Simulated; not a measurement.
# GeH2Cl4 at 12 levels of theory: results, times and hardware

GeH2Cl4 has 7 atoms, and is taken here as neutral and with spin multiplicity 1. A run at the CCSD(T)/def2-TZVPP level (244 basis functions) finished in 1.9 min, on 8 threads of an Arm Neoverse V2. Every run below took under five minutes.

Neighbour distances: Ge–Cl 2.12 Å, H–H 0.75 Å. No bond of normal length joins GeCl4 and H2, which come within 3.25 Å. The geometry need not be a minimum. Single points, computed with an electronic-structure code. Hardware for each run: 8 threads of an Arm Neoverse V2.

| Method | Basis | Energy (hartree) | Correlation energy (hartree) | HOMO–LUMO gap (eV) | Wall time | Notes |
| --- | --- | --- | --- | --- | --- | --- |
| LDA | def2-TZVPP (244 functions) | −3910.08689 | – | – | 0.85 s |  |
| PBE-D4 | def2-TZVPP (244 functions) | −3918.15044 | – | – | 1.2 s |  |
| B97M-V | def2-TZVPP (244 functions) | −3918.35016 | – | – | 6.0 s |  |
| r²SCAN-D4 | def2-TZVPP (244 functions) | −3919.08681 | – | – | 2.8 s |  |
| HF | STO-3G (56 functions) | −3871.41369 | – | – | 0.15 s |  |
| B3LYP-D4 | def2-TZVPP (244 functions) | −3919.32921 | – | – | 2.3 s |  |
| PBE0-D4 | def2-TZVPP (244 functions) | −3918.35261 | – | 7.44 | 2.8 s |  |
| ωB97M-V | def2-TZVPP (244 functions) | −3919.00429 | – | – | 6.0 s |  |
| B2PLYP | def2-TZVPP (244 functions) | −3918.32403 | – | – | 3.7 s | 29 frozen orbitals |
| MP2 | def2-QZVPP (429 functions) | −3916.19466 | −1.36614 | – | 12 s | 29 frozen orbitals |
| RPA@PBE | def2-TZVPP (244 functions) | −3916.30824 | −1.65094 | – | 3.0 s | 29 frozen orbitals |
| CCSD(T) | def2-TZVPP (244 functions) | −3915.86491 | −1.12910 | – | 1.9 min | 29 frozen orbitals |

On like hardware and at like settings, B2PLYP/def2-TZVPP took about 3.0 times as long as PBE-D4/def2-TZVPP, RPA@PBE/def2-TZVPP about 2.4 times and CCSD(T)/def2-TZVPP about 93 times. No ratio to PBE-D4/def2-TZVPP is drawn for MP2/def2-QZVPP, since the runs differ in settings.

The CCSD(T)/def2-TZVPP run was launched with `dft run in.yaml --threads 8 --pin off --events-out ev --progress --plain --max-ram 19148MiB`.

Each time is the wall time of a single run on a host shared with other jobs, which makes it rough. The program was a development build of December 2026, and later builds may differ in speed. Unless noted, its times include a search for a lower state from other starts. Results belong to these settings; their convergence is not shown here.
